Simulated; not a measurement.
# Timings for C5H3BrN2: r²SCAN, CCSD(T) and more

C5H3BrN2 (SMILES C#Cc1cnc(Br)[nH]1) has 11 atoms, and is taken here as neutral and with spin multiplicity 1. A run at the CCSD(T)/def2-SVP level (145 basis functions) finished in 86 s, on 2 threads of an Arm Neoverse V1.

Neighbour distances include: C–Br 1.86 Å, C–N 1.30 to 1.38 Å, C–C 1.21 to 1.41 Å, N–H 1.01 Å. Single points, run with an electronic-structure code. Each one ran with 2 threads of an Arm Neoverse V1.
- MP2 (def2-TZVPP, 307 functions; 16 frozen orbitals): 22 s; energy −2873.87096 hartree, correlation energy −1.44035 hartree
- CCSD(T) (def2-SVP, 145 functions; 16 frozen orbitals): 86 s; energy −2873.03629 hartree, correlation energy −1.25935 hartree

No ratio is drawn from the two times, since the runs differ in settings.

Another geometry was used too. Neighbour distances include: C–Br 1.86 Å, C–N 1.30 to 1.38 Å, C–C 1.20 to 1.40 Å, N–H 1.01 Å. Single point, run with an electronic-structure code. Settings: def2-SVP (145 functions); no search from other starts. r²SCAN-D4 took 4.2 s on 2 threads of an Arm Neoverse V1. Result: energy −2875.21091 hartree, HOMO–LUMO gap 4.30 eV.

The CCSD(T)/def2-SVP run was launched with `dft run input.yaml --threads 2 --pin off --max-ram 5220MiB --events-out events.jsonl --progress --plain --runs-dir runs`.

Each time is the wall time of a single run on a host shared with other jobs, which makes it rough. The times of the program are those of a development build of December 2026. Unless noted, its times include a search for a lower state from other starts. The results hold for the settings shown, and need not be converged.
